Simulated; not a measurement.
# C5H12AlB: results and run times by method

C5H12AlB has 19 atoms, and is taken here as neutral and with spin multiplicity 1. A run at the CCSD(T)/def2-SVP level (162 basis functions) took 46 s, on 4 threads of an Arm Neoverse V1. Every run below took under a minute.

Neighbour distances include: Al–C 1.97 to 2.04 Å, Al–B 2.56 Å, C–C 1.53 to 1.54 Å, B–C 1.50 Å. Single points, computed with an electronic-structure code. Hardware for each run: 4 threads of an Arm Neoverse V1.

| Method | Basis | Energy (hartree) | Correlation energy (hartree) | Wall time | Notes |
| --- | --- | --- | --- | --- | --- |
| MP2 | def2-TZVPP (396 functions) | −464.03868 | −1.04960 | 14 s | 11 frozen orbitals |
| CCSD(T) | def2-SVP (162 functions) | −463.64870 | −0.97827 | 46 s | 11 frozen orbitals |

No ratio is drawn from the two times, since the runs differ in settings.

Another geometry was used too. Neighbour distances include: Al–C 2.00 to 2.06 Å, Al–B 2.44 Å, C–C 1.53 to 1.54 Å, B–C 1.51 Å. Single point, computed with an electronic-structure code. Settings: def2-SVP (162 functions); no search from other starts. r²SCAN-D4 took 2.6 s on 4 threads of an Arm Neoverse V1. Result: energy −464.60331 hartree.

The CCSD(T)/def2-SVP run was launched with `dft run input.yaml --threads 4 --pin off --max-ram 7830MiB --events-out events.jsonl --progress --plain --runs-dir runs`.

Times are wall-clock times, each measured once on a host shared with other jobs, which makes it rough. The program was a development build of December 2026, and later builds may differ in speed. Unless noted, its times include a search for a lower state from other starts. The results hold for the settings shown, and need not be converged.
